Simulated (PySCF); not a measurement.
# The cost of calculations on C2H11BP2

C2H11BP2 (SMILES [BH3-][PH+](C)CP) has 16 atoms, and is taken here as neutral and with spin multiplicity 1. An NMR calculation at the PBE0/pcSseg-1 level (154 basis functions) took 15 s in PySCF, on 1 thread of an Arm Neoverse V1. Every run below took under a minute.

Neighbour distances include: C–P 1.83 to 1.87 Å, B–P 1.91 Å, P–H 1.39 to 1.40 Å, C–H 1.09 to 1.10 Å. NMR calculations with field gradients, computed with PySCF 2.14.0 (with in-house routines). Settings: pcSseg-1 (154 functions); density fitting. Each run used 1 thread of an Arm Neoverse V1.

| Method | Mean C shielding (ppm) | Mean H shielding (ppm) | HOMO–LUMO gap (eV) | Wall time |
| --- | --- | --- | --- | --- |
| OPBE | 172.9 | 29.83 | 5.79 | 24 s |
| PBE0 | 172.8 | 29.95 | 7.66 | 15 s |

With matching settings and hardware, PBE0 took about 0.63 times as long as OPBE. A ratio under one can come from fewer iterations or a quieter host.

Times are wall-clock times, each measured once on a shared host, where other jobs can slow it. The results hold for the settings shown, and need not be converged.
